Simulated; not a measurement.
# How long does r²SCAN take for CaAl2?

The system is a crystal of composition CaAl2. A relaxation of cell and atoms at the r²SCAN level (6 atoms, 8×8×8 k mesh) finished in 35 s, on 1 thread of an Arm Neoverse V1. Every run below took under a minute.

Starting cell: 6 atoms, space group Fd-3m, edges of 5.649 Å, angles of 60°, 21.25 Å³ per atom. Relaxations of cell and atoms, computed with an electronic-structure code. Settings: an 8×8×8 k mesh; no spin polarisation. Hardware for each run: 1 thread of an Arm Neoverse V1.
- PBE (plane waves to 420 eV with PAW): 18 s; relaxed volume 21.47 Å³/atom, no gap
- r²SCAN (plane waves to 500 eV with PAW): 35 s; relaxed volume 21.20 Å³/atom, no gap

No ratio is drawn from the two times, since the runs differ in settings.

The r²SCAN run was launched with `dft run input.yaml --threads 1 --pin off --max-ram 2560MiB --backend cpu --events-out ev --progress --plain --runs-dir out`.

Each time is the wall time of a single run on a host shared with other jobs, which makes it rough. The program was a development build of December 2026, and later builds may differ in speed. Results belong to these settings; their convergence is not shown here.
